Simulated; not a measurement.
# C2H3S: results and run times by method

C2H3S (SMILES CC#[S+]) has 6 atoms, and is taken here with a charge of +1 and with spin multiplicity 3, which need not be its ground state. A run at the PBE0/def2-TZVPD level (147 basis functions) took 3.4 min, on 1 thread of an Intel Xeon at 2.5 GHz (Skylake/Cascade Lake). Every run below took under five minutes.

Neighbour distances: C–S 1.51 Å, C–C 1.43 Å, C–H 1.12 Å. Single point, computed with an electronic-structure code. Settings: def2-TZVPD (147 functions); unrestricted. PBE0 took 3.4 min on 1 thread of an Intel Xeon at 2.5 GHz (Skylake/Cascade Lake). Result: energy −475.53596 hartree.

Another geometry was used too. Neighbour distances: C–S 1.50 Å, C–C 1.39 Å, C–H 1.10 Å. Single point, run with an electronic-structure code. Settings: def2-SVP (61 functions); unrestricted; no search from other starts. r²SCAN-D4 took 5.1 s on 1 thread of an Intel Xeon at 2.5 GHz (Skylake/Cascade Lake). Result: energy −475.46641 hartree.

The PBE0/def2-TZVPD run was launched with `dft run input.yaml --threads 1 --pin off --max-ram 2610MiB --events-out events.jsonl --progress --plain --runs-dir runs`.

Times are wall-clock times, each measured once on a host shared with other jobs, which makes it rough. The program was a development build of December 2026, and later builds may differ in speed. Unless noted, its times include a search for a lower state from other starts. The results hold for the settings shown, and need not be converged.
